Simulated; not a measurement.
# What PBE and HSE06 cost for CuSi11HO24

The system is a supercell of composition CuSi11HO24 with a charge of −2 per cell. A run at the HSE06 level (37 atoms, 1×1×1 shifted k mesh) finished in 31 s, on 8 threads of an Arm Neoverse V1, building on an earlier run. Every run below took under a minute.

Cell: 37 atoms, edges of 7.454, 7.454 and 10.042 Å, angles of 70.3°, 70.3° and 71.4°, 13.00 Å³ per atom. Single points with forces, run with an electronic-structure code. Settings: a 1×1×1 shifted k mesh; no spin polarisation. Hardware for each run: 8 threads of an Arm Neoverse V1.
- PBE (plane waves to 550 eV with PAW (an earlier set)): 5.0 s; gap 2.22 eV, largest force 0.041 eV/Å
- r²SCAN (plane waves to 500 eV with PAW (an earlier set)): 6.3 s; gap 2.50 eV, largest force 0.546 eV/Å
- HSE06 (plane waves to 420 eV with PAW (an earlier set); started from an earlier run; also populations and analysis of states): 31 s; gap 3.85 eV, largest force 0.877 eV/Å

No ratio to PBE is drawn for r²SCAN or HSE06, since the runs differ in settings.

The HSE06 run was launched with `dft run input.yaml --threads 8 --pin off --max-ram 19783MiB --backend cpu --events-out ev --progress --plain --runs-dir out`.

Times are wall-clock times, each measured once on a shared host, where other jobs can slow it. The times of the program are those of a development build of December 2026. Gaps lie between the cell's highest filled and lowest empty level on the k mesh. The 1×1×1 mesh is coarse, and a denser one would cost more. The results hold for the settings shown, and need not be converged.
